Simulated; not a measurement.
Si2H3ClF at 11 levels of theory: results, times and hardware

Si2H3ClF (SMILES F[Si]([SiH3])Cl) has 7 atoms, and is taken here as neutral and with spin multiplicity 2. A run at the CCSD(T)/def2-TZVPP level (199 basis functions) took 2.0 min, on 4 threads of an Arm Neoverse V2. Every run below took under five minutes.

Neighbour distances: Si–Cl 2.06 Å, Si–Si 2.36 Å, Si–F 1.60 Å, Si–H 1.48 to 1.49 Å. Single points, computed with an electronic-structure code. Settings: unrestricted. Each run used 4 threads of an Arm Neoverse V2.

Method        Basis                       Energy (hartree)  Correlation energy (hartree)  Dipole (D)  Wall time  Notes
LDA           def2-TZVPP (199 functions)  −1136.51314       –                             –           1.0 s
BLYP-D4       def2-TZVPP (199 functions)  −1140.97136       –                             –           1.9 s
B97M-V        def2-TZVPP (199 functions)  −1140.67001       –                             –           8.5 s
r²SCAN-D4     def2-TZVPP (199 functions)  −1140.85457       –                             1.53        4.6 s      also forces
CAM-B3LYP-D4  def2-TZVPP (199 functions)  −1140.98282       –                             –           3.8 s
HSE06-D4      def2-TZVPP (199 functions)  −1140.46378       –                             –           3.3 s
PBE0-D4       def2-TZVPP (199 functions)  −1140.48905       –                             –           2.9 s
B2PLYP        def2-TZVPP (199 functions)  −1140.54876       –                             –           4.0 s      16 frozen orbitals
MP2           def2-QZVPP (357 functions)  −1139.46348       −0.71904                      –           12 s       16 frozen orbitals
RPA@PBE       def2-TZVPP (199 functions)  −1139.76580       −1.12011                      –           3.6 s      16 frozen orbitals
CCSD(T)       def2-TZVPP (199 functions)  −1139.43802       −0.72955                      –           2.0 min    16 frozen orbitals

No ratio to LDA/def2-TZVPP is drawn for the higher levels, because of different settings or searches for a lower state.

The CCSD(T)/def2-TZVPP run was launched with:
    dft run in.yaml --threads 4 --pin off --events-out ev --progress --plain --max-ram 10444MiB

Each time is the wall time of a single run on a shared host, where other jobs can slow it. The times of the program are those of a development build of December 2026. Unless noted, its times include a search for a lower state from other starts. Results belong to these settings; their convergence is not shown here.
